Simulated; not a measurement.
Si3H4Cl2 at 4 levels of theory: results, times and hardware

Si3H4Cl2 (SMILES Cl[SiH]=[SiH][SiH2]Cl) has 9 atoms, and is taken here as neutral and with spin multiplicity 1. A run at the CCSD(T)/def2-SVP level (110 basis functions) needed 4.8 s, on 2 threads of an Intel Xeon 6975P-C (Granite Rapids). Every run below took under ten seconds.

Neighbour distances: Si–Cl 2.06 to 2.08 Å, Si–Si 2.19 to 2.33 Å, Si–H 1.49 to 1.50 Å. Single points, run with an electronic-structure code. Each run used 2 threads of an Intel Xeon 6975P-C (Granite Rapids).

Method   Basis                       Energy (hartree)  Correlation energy (hartree)  HOMO–LUMO gap (eV)  Dipole (D)  Wall time  Notes
PBE0     def2-TZVPD (257 functions)  −1790.71719       –                             3.77                2.08        7.5 s      also forces
MP2      def2-TZVPP (266 functions)  −1788.94980       −0.73170                      –                   –           5.4 s      25 frozen orbitals
CCSD(T)  def2-SVP (110 functions)    −1788.22853       −0.63710                      –                   –           4.8 s      25 frozen orbitals

No ratio to PBE0/def2-TZVPD is drawn for MP2/def2-TZVPP or CCSD(T)/def2-SVP, since the runs differ in settings.

Another geometry was used too. Neighbour distances: Si–Cl 2.05 Å, Si–Si 2.24 to 2.32 Å, Si–H 1.47 to 1.49 Å. Single point, run with an electronic-structure code. Settings: def2-SVP (110 functions); no search from other starts. r²SCAN-D4 took 1.1 s on 2 threads of an Intel Xeon 6975P-C (Granite Rapids). Result: energy −1790.61828 hartree, HOMO–LUMO gap 2.35 eV.

The CCSD(T)/def2-SVP run was launched with:
    dft run input.yaml --threads 2 --pin off --max-ram 4350MiB --events-out events.jsonl --progress --plain --runs-dir runs

Times are wall-clock times, each measured once on a host shared with other jobs, which makes it rough. The program was a development build of December 2026, and later builds may differ in speed. Unless noted, its times include a search for a lower state from other starts. Results belong to these settings; their convergence is not shown here.
